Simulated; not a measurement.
# The cost of calculations on Ga13Al3O24

The system is a periodic cell of composition Ga13Al3O24. A run at the HSE06 level (160 atoms, 1×1×1 k mesh) needed 87 s, on one NVIDIA GB200 GPU and 8 threads of an Arm Neoverse V2.

Cell: 160 atoms, space group P1, edges of 12.212, 12.084 and 11.545 Å, angles of 90°, 103.8° and 90°, 10.34 Å³ per atom. Single points with forces, populations and analysis of states, run with an electronic-structure code. Settings: a 1×1×1 k mesh; no spin polarisation. Each one ran with one NVIDIA GB200 GPU and 8 threads of an Arm Neoverse V2.

| Method | Basis | Gap (eV) | Largest force (eV/Å) | Wall time |
| --- | --- | --- | --- | --- |
| r²SCAN | PAW, 500 eV | 3.29 | 0.177 | 6.0 s |
| HSE06 | PAW, 420 eV | 4.44 | 0.224 | 87 s |

No ratio is drawn from the two times, since the runs differ in settings.

The HSE06 run was launched with `dft run in.yaml --threads 8 --pin off --max-ram 118750MiB --runs-dir r --events-out ev --progress --plain --backend cuda --devices 0, --max-vram 170GiB`.

Times are wall-clock times, each measured once on a shared host, where other jobs can slow it. Other jobs may have used the GPU too. The times of the program are those of a development build of December 2026. Gaps are read on the k mesh, which can miss the band edges. The results hold for the settings shown, and need not be converged.
